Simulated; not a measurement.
# Timings for Mg2Zn: PBE and r²SCAN

The system is a crystal of composition Mg2Zn. A relaxation of cell and atoms at the r²SCAN level (6 atoms, 12×12×8 k mesh) needed 4.9 min, on 1 thread of a virtual AMD Turin (Zen 5). Every run below took under ten minutes.

Starting cell: 6 atoms, space group Cmcm, edges of 7.740, 7.740 and 4.727 Å, angles of 90°, 90° and 156.3°, 18.98 Å³ per atom. Relaxations of cell and atoms, computed with an electronic-structure code. Settings: a 12×12×8 k mesh; no spin polarisation.

| Method | Basis | Relaxed volume (Å³/atom) | Gap (eV) | Wall time | Hardware | Notes |
| --- | --- | --- | --- | --- | --- | --- |
| PBE | PAW, 420 eV | 19.67 | none | 4.1 min | 1 thread, Arm Neoverse V1 | also fields on a grid |
| r²SCAN | PAW, 500 eV | 19.06 | none | 4.9 min | 1 thread, virtual AMD Turin (Zen 5) |  |

No ratio is drawn from the two times, since the runs differ in hardware and settings.

The r²SCAN run was launched with `dft run input.yaml --threads 1 --pin off --max-ram 3072MiB --backend cpu --events-out ev --progress --plain --runs-dir out`.

Each time is the wall time of a single run on a host shared with other jobs, which makes it rough. The program was a development build of December 2026, and later builds may differ in speed. The results hold for the settings shown, and need not be converged.
